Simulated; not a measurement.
# Timings for CH6FGaOSi: PBE, CCSD(T) and more

CH6FGaOSi (SMILES [OH][Ga]([F])[CH2][SiH3]) has 11 atoms, and is taken here as neutral and with spin multiplicity 1. A run at the CCSD(T)/def2-TZVPP level (267 basis functions) needed 5.1 min, on 4 threads of an Arm Neoverse V2. Every run below took under ten minutes.

Neighbour distances include: Ga–F 1.75 Å, Ga–O 1.78 Å, Ga–C 1.95 Å, Si–C 1.87 Å. Single points, run with an electronic-structure code. Hardware for each run: 4 threads of an Arm Neoverse V2.

| Method | Basis | Energy (hartree) | Correlation energy (hartree) | HOMO–LUMO gap (eV) | Dipole (D) | Wall time | Notes |
| --- | --- | --- | --- | --- | --- | --- | --- |
| PBE-D4 | def2-TZVPP (267 functions) | −2430.64713 | – | 5.72 | 3.56 | 3.0 s | also forces |
| r²SCAN-D4 | def2-TZVPP (267 functions) | −2431.18213 | – | 6.40 | 3.66 | 6.0 s | also forces |
| B3LYP-D4 | def2-TZVPP (267 functions) | −2431.40941 | – | 7.43 | 3.77 | 6.5 s | also forces |
| PBE0-D4 | def2-TZVPP (267 functions) | −2430.72201 | – | 7.99 | – | 3.9 s |  |
| ωB97X-V | def2-TZVPP (267 functions) | −2431.02686 | – | 12.30 | – | 10 s |  |
| B2PLYP | def2-TZVPP (267 functions) | −2430.69663 | – | – | – | 7.0 s | 17 frozen orbitals |
| MP2 | def2-QZVPP (510 functions) | −2429.43385 | −1.33558 | – | – | 28 s | 17 frozen orbitals |
| CCSD(T) | def2-TZVPP (267 functions) | −2429.12536 | −1.08719 | – | – | 5.1 min | 17 frozen orbitals |

On like hardware and at like settings, r²SCAN-D4/def2-TZVPP took about 2.0 times as long as PBE-D4/def2-TZVPP, and B3LYP-D4/def2-TZVPP about 2.2 times. No ratio to PBE-D4/def2-TZVPP is drawn for the other higher levels, since the runs differ in settings.

The CCSD(T)/def2-TZVPP run was launched with `dft run in.yaml --threads 4 --pin off --events-out ev --progress --plain --max-ram 10444MiB`.

Each time is the wall time of a single run on a shared host, where other jobs can slow it. The program was a development build of December 2026, and later builds may differ in speed. Unless noted, its times include a search for a lower state from other starts. The results hold for the settings shown, and need not be converged.
